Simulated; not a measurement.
Mo2 at 8 levels of theory: results, times and hardware

Mo2 has 2 atoms, and is taken here with a charge of +1 and with spin multiplicity 2. A run at the RPA@PBE/def2-TZVPP level (112 basis functions) needed 35 s, on one NVIDIA H100 GPU and 2 threads of an AMD EPYC 7R13 (Zen 3). Every run below took under five minutes.

Neighbour distances: Mo–Mo 1.89 Å. Single points, computed with an electronic-structure code. Settings: def2-TZVPP (112 functions); unrestricted; core potential.

Method   Energy (hartree)  Correlation energy (hartree)  Wall time  Hardware                                            Notes
PBE      −136.14161        –                             22 s       1 × NVIDIA H100 + 2 threads, AMD EPYC 7R13 (Zen 3)
r²SCAN   −136.13314        –                             32 s       1 × NVIDIA H100 + 2 threads, AMD EPYC 7R13 (Zen 3)
HF       −134.78059        –                             18 s       1 thread, AMD EPYC 7R13 (Zen 3)
B3LYP    −136.10826        –                             24 s       1 × NVIDIA H100 + 2 threads, AMD EPYC 7R13 (Zen 3)
PBE0     −136.04108        –                             21 s       1 × NVIDIA H100 + 2 threads, AMD EPYC 7R13 (Zen 3)
ωB97M-V  −135.85702        –                             70 s       1 × NVIDIA H100 + 2 threads, AMD EPYC 7R13 (Zen 3)
B2PLYP   −135.72585        –                             40 s       1 × NVIDIA H100 + 2 threads, AMD EPYC 7R13 (Zen 3)  8 frozen orbitals
RPA@PBE  −135.31004        −0.72137                      35 s       1 × NVIDIA H100 + 2 threads, AMD EPYC 7R13 (Zen 3)  8 frozen orbitals

No ratio to PBE is drawn for the higher levels, because of searches for a lower state. ⟨S²⟩ of the unrestricted determinant reaches 3.62, against 0.75 for a pure spin state.

The RPA@PBE run was launched with:
    dft run in.yaml --threads 2 --pin off --events-out ev --progress --plain --max-ram 24576MiB --backend cuda --devices 0, --max-vram 18GiB

Times are wall-clock times, each measured once on a host shared with other jobs, which makes it rough. Other jobs may have used the GPU too. The program was a development build of December 2026, and later builds may differ in speed. Unless noted, its times include a search for a lower state from other starts. The results hold for the settings shown, and need not be converged.
